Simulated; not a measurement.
The cost of calculations on C2H4AlN

C2H4AlN (SMILES C[C]1=[N][AlH]1) has 8 atoms, and is taken here as neutral and with spin multiplicity 1. A run at the CCSD(T)/def2-TZVPP level (191 basis functions) took 38 s, on 2 threads of an Arm Neoverse V2. Every run below took under a minute.

Neighbour distances include: Al–N 1.83 Å, Al–C 1.85 Å, C–N 1.29 Å, C–C 1.48 Å. Single points, computed with an electronic-structure code. Hardware for each run: 2 threads of an Arm Neoverse V2.

Method      Basis                       Energy (hartree)  Correlation energy (hartree)  HOMO–LUMO gap (eV)  Dipole (D)  Wall time  Notes
LDA         def2-TZVPP (191 functions)  −373.56274        –                             2.42                –           1.1 s
revPBE-D4   def2-TZVPP (191 functions)  −375.72247        –                             2.53                –           1.8 s
B97M-V      def2-TZVPP (191 functions)  −375.73312        –                             2.88                –           8.0 s
r²SCAN-D4   def2-TZVPP (191 functions)  −375.68932        –                             2.98                2.08        4.2 s      also forces
HSE06-D4    def2-TZVPP (191 functions)  −375.50762        –                             3.59                –           2.4 s
PBE0-D4     def2-TZVPP (191 functions)  −375.52115        –                             4.35                –           2.2 s
r²SCAN0-D4  def2-TZVPP (191 functions)  −375.66494        –                             4.67                –           3.9 s
PBE-QIDH    def2-TZVPP (191 functions)  −375.40450        –                             –                   –           4.4 s      8 frozen orbitals
MP2         def2-QZVPP (361 functions)  −375.07348        −0.63714                      –                   –           14 s       8 frozen orbitals
RPA@PBE     def2-TZVPP (191 functions)  −375.36538        −0.98828                      –                   –           5.5 s      8 frozen orbitals
CCSD(T)     def2-TZVPP (191 functions)  −375.07539        −0.65236                      –                   –           38 s       8 frozen orbitals

On like hardware and at like settings, PBE-QIDH/def2-TZVPP took about 4.2 times as long as LDA/def2-TZVPP, RPA@PBE/def2-TZVPP about 5.2 times and CCSD(T)/def2-TZVPP about 36 times. No ratio to LDA/def2-TZVPP is drawn for r²SCAN-D4/def2-TZVPP or MP2/def2-QZVPP, since the runs differ in settings.

The CCSD(T)/def2-TZVPP run was launched with:
    dft run in.yaml --threads 2 --pin off --events-out ev --progress --plain --max-ram 4352MiB

Each time is the wall time of a single run on a shared host, where other jobs can slow it. The program was a development build of December 2026, and later builds may differ in speed. Unless noted, its times include a search for a lower state from other starts. The results hold for the settings shown, and need not be converged.
